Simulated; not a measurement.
# How long does r²SCAN take for BaHgGeSe4?

The system is a crystal of composition BaHgGeSe4. A relaxation of cell and atoms at the r²SCAN level (14 atoms, 2×4×4 k mesh) took 4.6 min, on 4 threads of an Arm Neoverse V2. Every run below took under five minutes.

Starting cell: 14 atoms, space group Ama2, edges of 11.255, 6.450 and 6.450 Å, angles of 117.6°, 90° and 90°, 29.65 Å³ per atom. Relaxations of cell and atoms, run with an electronic-structure code. Settings: a 2×4×4 k mesh; no spin polarisation. Each run used 4 threads of an Arm Neoverse V2.
- PBE (plane waves to 420 eV with PAW (an earlier set)): 3.6 min; relaxed volume 31.49 Å³/atom, gap 1.35 eV
- PBEsol (plane waves to 420 eV with PAW (an earlier set)): 2.5 min; relaxed volume 29.43 Å³/atom, gap 1.27 eV
- r²SCAN (plane waves to 500 eV with PAW (an earlier set)): 4.6 min; relaxed volume 30.70 Å³/atom, gap 1.64 eV

No ratio to PBE is drawn for r²SCAN, since the runs differ in settings.

The r²SCAN run was launched with `dft run input.yaml --threads 4 --pin off --max-ram 10240MiB --backend cpu --events-out ev --progress --plain --runs-dir out`.

Each time is the wall time of a single run on a shared host, where other jobs can slow it. The times of the program are those of a development build of December 2026. Gaps are read on the k mesh, which can miss the band edges. The results hold for the settings shown, and need not be converged.
